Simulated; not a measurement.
Timings for BF: PBE and r²SCAN

The system is a crystal of composition BF. A run at the r²SCAN level (4 atoms, 12×12×10 k mesh) took 17 s, on 1 thread of an Intel Xeon Platinum 8375C (Ice Lake). Every run below took under five minutes.

Cell: 4 atoms, space group Cmcm, edges of 6.052, 6.052 and 3.085 Å, angles of 90°, 90° and 156.8°, 11.13 Å³ per atom. Single points with forces and stress, computed with an electronic-structure code. Settings: a 12×12×10 k mesh; no spin polarisation. Each run used 1 thread of an Intel Xeon Platinum 8375C (Ice Lake).

Method  Basis        Gap (eV)  Pressure (GPa)  Largest force (eV/Å)  Wall time  Notes
PBE     PAW, 420 eV  1.52      0.0             0.004                 77 s       also bands on a path, DOS, Bader charges, populations and fields on a grid
r²SCAN  PAW, 500 eV  1.93      −2.5            0.290                 17 s

No ratio is drawn from the two times, since the runs differ in settings.

The r²SCAN run was launched with:
    dft run input.yaml --threads 1 --pin off --max-ram 2560MiB --backend cpu --events-out ev --progress --plain --runs-dir out

Each time is the wall time of a single run on a shared host, where other jobs can slow it. The program was a development build of December 2026, and later builds may differ in speed. Gaps are read on the k mesh, which can miss the band edges. Results belong to these settings; their convergence is not shown here.
